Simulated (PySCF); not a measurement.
# Timings for C6H8S2: BP86, PBE0 and more

C6H8S2 (SMILES CC(=S)C(S)C1C=C1) has 16 atoms, and is taken here as neutral and with spin multiplicity 1. An NMR calculation at the PBE0/pcSseg-1 level (190 basis functions) took 48 s in PySCF, on 1 thread of an AMD EPYC 7B13 (Zen 3). Every run below took under a minute.

Neighbour distances: C–S 1.63 to 1.86 Å, C–C 1.30 to 1.51 Å, S–H 1.33 Å, C–H 1.06 to 1.09 Å. NMR calculations with field gradients and a triplet excitation, run with PySCF 2.14.0 (with in-house routines). Settings: density fitting. Each run used 1 thread of an AMD EPYC 7B13 (Zen 3).

| Method | Basis | Mean C shielding (ppm) | Mean H shielding (ppm) | HOMO–LUMO gap (eV) | Wall time | Notes |
| --- | --- | --- | --- | --- | --- | --- |
| BP86 | pcSseg-1 (190 functions) | 72.7 | 27.68 | 2.08 | 45 s |  |
| OLYP | 6-31G (96 functions) | 97.6 | 29.09 | 2.15 | 32 s | also fields on a grid |
| PBE0 | pcSseg-1 (190 functions) | 76.5 | 27.70 | 4.16 | 48 s |  |

No ratio to BP86/pcSseg-1 is drawn for PBE0/pcSseg-1, since the runs differ in settings.

Each time is the wall time of a single run on a host shared with other jobs, which makes it rough. The results hold for the settings shown, and need not be converged.
